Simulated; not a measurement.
How long does CCSD(T) take for C3H12BNSi?

C3H12BNSi (SMILES BN[Si](C)(C)C) has 18 atoms, and is taken here as neutral and with spin multiplicity 1. A run at the CCSD(T)/def2-SVP level (148 basis functions) took 19 s, on 4 threads of an Arm Neoverse V2.

Neighbour distances include: Si–N 1.76 Å, Si–C 1.86 to 1.87 Å, B–N 1.39 Å, N–H 1.01 Å. Single points, computed with an electronic-structure code. Each run used 4 threads of an Arm Neoverse V2.

Method      Basis                       Energy (hartree)  Correlation energy (hartree)  HOMO–LUMO gap (eV)  Dipole (D)  Wall time  Notes
BLYP-D4     def2-TZVPP (365 functions)  −490.73169        –                             5.85                –           3.3 s
revPBE-D4   def2-TZVPP (365 functions)  −490.73305        –                             5.89                –           3.3 s
B97M-V      def2-TZVPP (365 functions)  −490.75761        –                             6.42                –           14 s
r²SCAN-D4   def2-TZVPP (365 functions)  −490.67427        –                             6.47                1.94        7.0 s      also forces
HF          def2-TZVPP (365 functions)  −488.84801        –                             –                   1.54        6.5 s      also forces
HSE06-D4    def2-TZVPP (365 functions)  −490.43756        –                             7.27                –           5.5 s
PBE0-D4     def2-TZVPP (365 functions)  −490.45803        –                             8.05                –           4.8 s
r²SCAN0-D4  def2-TZVPP (365 functions)  −490.65712        –                             8.45                –           8.0 s
PBE-QIDH    def2-TZVPP (365 functions)  −490.33828        –                             –                   –           10 s       10 frozen orbitals
MP2         def2-TZVPP (365 functions)  −489.82410        −0.97609                      –                   –           6.5 s      10 frozen orbitals
RPA@PBE     def2-TZVPP (365 functions)  −490.46446        −1.67801                      –                   –           9.5 s      10 frozen orbitals
CCSD(T)     def2-SVP (148 functions)    −489.41389        −0.89632                      –                   –           19 s       10 frozen orbitals

With matching settings and hardware, PBE-QIDH/def2-TZVPP took about 3.0 times as long as BLYP-D4/def2-TZVPP, MP2/def2-TZVPP about 2.0 times and RPA@PBE/def2-TZVPP about 2.9 times. No ratio to BLYP-D4/def2-TZVPP is drawn for r²SCAN-D4/def2-TZVPP or CCSD(T)/def2-SVP, since the runs differ in settings.

The CCSD(T)/def2-SVP run was launched with:
    dft run in.yaml --threads 4 --pin off --events-out ev --progress --plain --max-ram 11315MiB

Each time is the wall time of a single run on a shared host, where other jobs can slow it. The program was a development build of December 2026, and later builds may differ in speed. Unless noted, its times include a search for a lower state from other starts. Results belong to these settings; their convergence is not shown here.
